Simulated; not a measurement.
C5H6OS: results and run times by method

C5H6OS (SMILES C=CC=C(S)C=O) has 13 atoms, and is taken here as neutral and with spin multiplicity 3, which need not be its ground state. A run at the PBE0/def2-SVPD level (198 basis functions) needed 17 s, on 2 threads of an Arm Neoverse V2.

Neighbour distances include: C–S 1.75 Å, C–O 1.21 Å, C–C 1.34 to 1.48 Å, S–H 1.36 Å. Single point, run with an electronic-structure code. Settings: def2-SVPD (198 functions); unrestricted. PBE0 took 17 s on 2 threads of an Arm Neoverse V2. Result: energy −666.68029 hartree.

Another geometry was used too. Neighbour distances include: C–S 1.75 Å, C–O 1.21 Å, C–C 1.34 to 1.46 Å, S–H 1.34 Å. Single point, run with an electronic-structure code. Settings: def2-SVP (132 functions); unrestricted; no search from other starts. r²SCAN-D4 took 6.3 s on 2 threads of an Arm Neoverse V2. Result: energy −666.93957 hartree.

The PBE0/def2-SVPD run was launched with:
    dft run input.yaml --threads 2 --pin off --max-ram 5220MiB --events-out events.jsonl --progress --plain --runs-dir runs

Each time is the wall time of a single run on a shared host, where other jobs can slow it. The times of the program are those of a development build of December 2026. Unless noted, its times include a search for a lower state from other starts. Results belong to these settings; their convergence is not shown here.
